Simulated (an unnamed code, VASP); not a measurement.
# How long does HSE06 take for TlGaSe2?

The system is a crystal of composition TlGaSe2. A run at the HSE06 level (4 atoms, 4×4×4 k mesh) finished in 75 min in VASP, with 1 MPI rank on an Intel Xeon.

Cell: 4 atoms, space group P4/mmm, edges of 4.167, 4.167 and 5.592 Å, angles of 90°, 24.27 Å³ per atom. Single points with forces and stress, run with VASP 6.6.1. Settings: no spin polarisation.
- PBE (plane waves to 500 eV with PAW (Ga_d, Se, Tl_d); 6×6×6 mesh): 1.8 min with 1 MPI rank on an Intel Xeon; no gap, pressure 1.8 GPa
- r²SCAN (plane waves to 520 eV with PAW (Ga_d, Se, Tl_d); 4×4×4 mesh; also fields on a grid): 2.5 min with 1 MPI rank on an Intel Xeon Platinum 8259CL (Cascade Lake); no gap, pressure −0.1 GPa
- HSE06 (plane waves to 400 eV with PAW (Ga_d, Se, Tl_d); 4×4×4 mesh): 75 min with 1 MPI rank on an Intel Xeon; no gap, pressure −0.6 GPa

No ratio to PBE is drawn for r²SCAN or HSE06, since the runs differ in hardware or settings. The times of r²SCAN and HSE06 include a first step with PBE, which took 36 s and 21 s.

Starting cell: 4 atoms, space group P4/mmm, edges of 4.074, 4.074 and 5.648 Å, angles of 90°, 23.43 Å³ per atom. Relaxation of cell and atoms, run with the unnamed code. Settings: plane waves to 500 eV with PAW; a 6×6×4 k mesh; no spin polarisation; r²SCAN+rVV10. Result: relaxed volume 23.79 Å³/atom, no gap.

Each step of the HSE06 run was launched with `mpirun -np 1 vasp_std > vasp.out`.

Each time is the wall time of a single run on a shared host, where other jobs can slow it. The unnamed code was a development build of December 2026. Results belong to these settings; their convergence is not shown here.
